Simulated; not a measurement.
# GaGeSiHO: results and run times by method

GaGeSiHO (SMILES [SiH]#[Ge][O][Ga]) has 5 atoms, and is taken here as neutral and with spin multiplicity 3, which need not be its ground state. A run at the r²SCAN-D4/def2-SVP level (101 basis functions) took 3.9 s, on 1 thread of an Intel Xeon 6975P-C (Granite Rapids). Every run below took under a minute.

Neighbour distances: Ge–Si 2.38 Å, Ge–O 1.80 Å, Ga–O 1.78 Å, Si–H 1.52 Å. Single points, computed with an electronic-structure code. Settings: unrestricted. Each one ran with 1 thread of an Intel Xeon 6975P-C (Granite Rapids).
- r²SCAN-D4 (def2-SVP, 101 functions; no search from other starts): 3.9 s; energy −4366.42225 hartree
- HF (STO-3G, 51 functions): 28 s; energy −4312.67840 hartree

No ratio is drawn from the two times, since the runs differ in settings. ⟨S²⟩ of the unrestricted determinant reaches 3.49, against 2.00 for a pure spin state.

The r²SCAN-D4/def2-SVP run was launched with `dft run input.yaml --threads 1 --pin off --max-ram 2610MiB --events-out events.jsonl --progress --plain --runs-dir runs`.

Each time is the wall time of a single run on a host shared with other jobs, which makes it rough. The program was a development build of December 2026, and later builds may differ in speed. Unless noted, its times include a search for a lower state from other starts. The results hold for the settings shown, and need not be converged.
